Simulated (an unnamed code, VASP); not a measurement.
Ba2ReCdO6 at 3 levels of theory: results, times and hardware

The system is a crystal of composition Ba2ReCdO6.

Cell: 10 atoms, space group Fm-3m, edges of 5.980 Å, angles of 60°, 15.12 Å³ per atom. Single points with forces and stress, computed with VASP 6.6.1. Settings: a 6×6×6 k mesh.

Method  Basis                           Gap (eV)  Pressure (GPa)  Largest force (eV/Å)  Net moment (μB)  Wall time  Hardware                                                 Notes
LDA     PAW (Ba_sv, Cd, O, Re), 600 eV  none      −9.6            0.266                 0.87             5.9 min    1 MPI rank, Intel Xeon Platinum 8488C (Sapphire Rapids)  spin-polarised; also populations and fields on a grid
PBE     PAW (Ba_sv, Cd, O, Re), 520 eV  none      −0.3            0.022                 –                1.8 min    1 MPI rank, Intel Xeon 6975P-C (Granite Rapids)          no spin polarisation

No cost ratio is given, since the runs differ in hardware and settings.

Another cell: 10 atoms, space group Fm-3m, edges of 5.881 Å, angles of 60°, 14.38 Å³ per atom. Single point with forces, stress and fields on a grid, computed with the unnamed code. Settings: plane waves to 500 eV with PAW; a 4×4×4 k mesh; no spin polarisation; r²SCAN on 1 thread of an Intel Xeon 6975P-C (Granite Rapids). Result: no gap, pressure −4.3 GPa, largest force 3.652 eV/Å.

The forces show that the atoms are well away from equilibrium.

The r²SCAN run was launched with:
    dft run input.yaml --threads 1 --pin off --max-ram 2560MiB --backend cpu --events-out ev --progress --plain --runs-dir out

Times are wall-clock times, each measured once on a host shared with other jobs, which makes it rough. The results hold for the settings shown, and need not be converged.
